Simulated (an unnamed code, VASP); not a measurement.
# Ti2CO2 at 5 levels of theory: results, times and hardware

The system is a slab of composition Ti2CO2. A run at the HSE06 level (5 atoms, 6×6×1 k mesh) finished in 1.7 min in the unnamed code, on 4 threads of an Intel Xeon Platinum 8259CL (Cascade Lake).

Cell: 5 atoms, edges of 3.019, 3.019 and 33.200 Å, angles of 90°, 90° and 120°. Single points with forces and stress, run with the unnamed code. Settings: no spin polarisation.

| Method | Basis | k mesh | Gap (eV) | Largest force (eV/Å) | Wall time | Hardware | Notes |
| --- | --- | --- | --- | --- | --- | --- | --- |
| PBE | PAW, 420 eV | 6×6×1 | 0.32 | 0.268 | 2.6 s | 4 threads, Arm Neoverse N1 |  |
| r²SCAN | PAW, 500 eV | 12×12×1 | 0.54 | 0.004 | 8.1 s | 4 threads, Intel Xeon Platinum 8259CL (Cascade Lake) | also bands on a path |
| HSE06 | PAW, 420 eV | 6×6×1 | 1.06 | 0.223 | 1.7 min | 4 threads, Intel Xeon Platinum 8259CL (Cascade Lake) | also bands on a path |
| PBE0 | PAW, 420 eV | 6×6×1 | 1.73 | 0.224 | 1.8 min | 4 threads, Intel Xeon Platinum 8259CL (Cascade Lake) | also bands on a path |

No ratio to PBE is drawn for r²SCAN, HSE06 or PBE0, since the runs differ in hardware and settings. The gap is 0.74 eV wider with HSE06 than with PBE.

The cell is the same as above. Single points with forces and stress, computed with VASP 6.6.1. Settings: no spin polarisation.

| Method | Basis | k mesh | Gap (eV) | Largest force (eV/Å) | Hardware | Notes |
| --- | --- | --- | --- | --- | --- | --- |
| PBE | PAW (C, O, Ti_sv), 520 eV | 12×12×1 | 0.33 | 0.326 | 1 MPI rank, AMD EPYC (Zen 5) | also fields on a grid |
| r²SCAN | PAW (C, O, Ti_sv), 580 eV | 12×12×1 | 0.57 | 0.098 | 1 MPI rank, Intel Xeon |  |
| PBE0 | PAW (C, O, Ti_sv), 520 eV | 6×6×1 | 1.74 | 0.162 | 4 MPI ranks, Intel Xeon Platinum 8375C (Ice Lake) |  |

Another structure of this composition, at the start: 5 atoms, edges of 3.029, 3.029 and 33.200 Å, angles of 90°, 90° and 120°. Relaxations of the atoms and part of the cell, run with the unnamed code. Settings: a 12×12×1 k mesh; no spin polarisation. Hardware for each run: 4 threads of an Intel Xeon Platinum 8259CL (Cascade Lake).

| Method | Basis | Gap (eV) | Wall time | Notes |
| --- | --- | --- | --- | --- |
| PBEsol | PAW, 420 eV | 0.28 | 24 s |  |
| r²SCAN | PAW, 500 eV | 0.54 | 41 s | also fields on a grid |

No cost ratio is given, since the runs differ in settings.

The HSE06 run was launched with `dft run input.yaml --threads 4 --pin off --max-ram 5529MiB --backend cpu --events-out ev --progress --plain --runs-dir out`.

Times are wall-clock times, each measured once on a shared host, where other jobs can slow it. The unnamed code was a development build of December 2026, and later builds may differ in speed. Gaps lie between the cell's highest filled and lowest empty level on the k mesh. Results belong to these settings; their convergence is not shown here.
